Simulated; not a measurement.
# CH5LiSi2: results and run times by method

CH5LiSi2 has 9 atoms, and is taken here as neutral and with spin multiplicity 1. A run at the CCSD(T)/def2-TZVPP level (204 basis functions) needed 55 s, on 2 threads of an Arm Neoverse V2. Every run below took under a minute.

Neighbour distances include: Si–C 1.78 to 1.82 Å, Li–Si 2.37 to 2.52 Å, Li–C 2.26 Å, Si–H 1.49 to 1.54 Å. Single points, computed with an electronic-structure code. Settings: def2-TZVPP (204 functions). Each run used 2 threads of an Arm Neoverse V2.

| Method | Energy (hartree) | Correlation energy (hartree) | HOMO–LUMO gap (eV) | Wall time | Notes |
| --- | --- | --- | --- | --- | --- |
| PBE-D4 | −627.23505 | – | – | 3.0 s |  |
| r²SCAN-D4 | −627.52786 | – | – | 6.5 s |  |
| B3LYP-D4 | −627.67788 | – | – | 3.4 s |  |
| PBE0-D4 | −627.30064 | – | 4.34 | 4.0 s |  |
| ωB97M-V | −627.53247 | – | – | 13 s |  |
| CCSD(T) | −626.60978 | −0.52948 | – | 55 s | 11 frozen orbitals |

On like hardware and at like settings, r²SCAN-D4 took about 2.2 times as long as PBE-D4, ωB97M-V about 4.4 times and CCSD(T) about 19 times.

The CCSD(T) run was launched with `dft run in.yaml --threads 2 --pin off --events-out ev --progress --plain --max-ram 4352MiB`.

Each time is the wall time of a single run on a shared host, where other jobs can slow it. The times of the program are those of a development build of December 2026. Unless noted, its times include a search for a lower state from other starts. Results belong to these settings; their convergence is not shown here.
